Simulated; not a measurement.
# CH3AlN at 6 levels of theory: results, times and hardware

CH3AlN has 6 atoms, and is taken here with a charge of +1 and with spin multiplicity 1. A run at the CCSD(T)/def2-TZVPP level (146 basis functions) took 6.0 s, on 2 threads of an Arm Neoverse V2.

Neighbour distances include: Al–N 1.84 Å, Al–C 1.88 Å, C–N 1.30 Å, Al–H 1.55 Å. Single points, computed with an electronic-structure code. Settings: def2-TZVPP (146 functions). Each run used 2 threads of an Arm Neoverse V2.

| Method | Energy (hartree) | Correlation energy (hartree) | HOMO–LUMO gap (eV) | Wall time | Notes |
| --- | --- | --- | --- | --- | --- |
| PBE-D4 | −336.57793 | – | – | 0.90 s |  |
| r²SCAN-D4 | −336.74817 | – | – | 1.8 s |  |
| B3LYP-D4 | −336.86056 | – | – | 1.1 s |  |
| PBE0-D4 | −336.60527 | – | 6.73 | 1.1 s |  |
| ωB97M-V | −336.78091 | – | – | 3.8 s |  |
| CCSD(T) | −336.20348 | −0.44773 | – | 6.0 s | 7 frozen orbitals |

On like hardware and at like settings, ωB97M-V took about 2.1 times as long as r²SCAN-D4, and CCSD(T) about 3.3 times.

Neighbour distances at the start include: Al–N 1.89 Å, Al–C 1.96 Å, C–N 1.32 Å, Al–H 1.52 Å. Geometry optimisations, run with an electronic-structure code.

| Method | Basis | Energy (hartree) | Wall time | Hardware | Notes |
| --- | --- | --- | --- | --- | --- |
| r²SCAN-D4 | 6-31G* (55 functions) | −336.68242 | 20 s | 1 thread, Arm Neoverse N1 | no search from other starts |
| PBE0-D4 | def2-TZVP (117 functions) | −336.60394 | 8.5 s | 2 threads, Arm Neoverse V2 |  |

No cost ratio is given, since the runs differ in hardware and settings.

The CCSD(T)/def2-TZVPP run was launched with `dft run in.yaml --threads 2 --pin off --events-out ev --progress --plain --max-ram 4352MiB`.

Each time is the wall time of a single run on a shared host, where other jobs can slow it. The program was a development build of December 2026, and later builds may differ in speed. Unless noted, its times include a search for a lower state from other starts. The results hold for the settings shown, and need not be converged.
